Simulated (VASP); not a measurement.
# What PBEsol and HSE06 cost for Ga5Si2P5

The system is an interface cell of composition Ga5Si2P5. A run at the HSE06 level (12 atoms, 4×3×1 k mesh) finished in 19 min in VASP, with 1 MPI rank on an Intel Xeon (Emerald Rapids).

Cell: 12 atoms, edges of 3.842, 5.433 and 11.542 Å, angles of 90°. Single points with forces, stress and fields on a grid, computed with VASP 6.6.1. Settings: plane waves to 400 eV with PAW (Ga_d, P, Si); no spin polarisation.

| Method | k mesh | Gap (eV) | Largest force (eV/Å) | Wall time | Hardware | Notes |
| --- | --- | --- | --- | --- | --- | --- |
| PBEsol | 6×4×2 | 1.06 | 0.014 | 3.9 min | 1 MPI rank, Intel Xeon |  |
| HSE06 | 4×3×1 | 1.86 | 0.159 | 19 min | 1 MPI rank, Intel Xeon (Emerald Rapids) | PRECFOCK = Fast |

No ratio is drawn from the two times, since the runs differ in hardware and settings. The time of HSE06 includes a first step with PBE, which took 48 s.

Each step of the HSE06 run was launched with `mpirun -np 1 vasp_std > vasp.out`.

Times are wall-clock times, each measured once on a shared host, where other jobs can slow it. Gaps lie between the cell's highest filled and lowest empty level on the k mesh. Results belong to these settings; their convergence is not shown here.
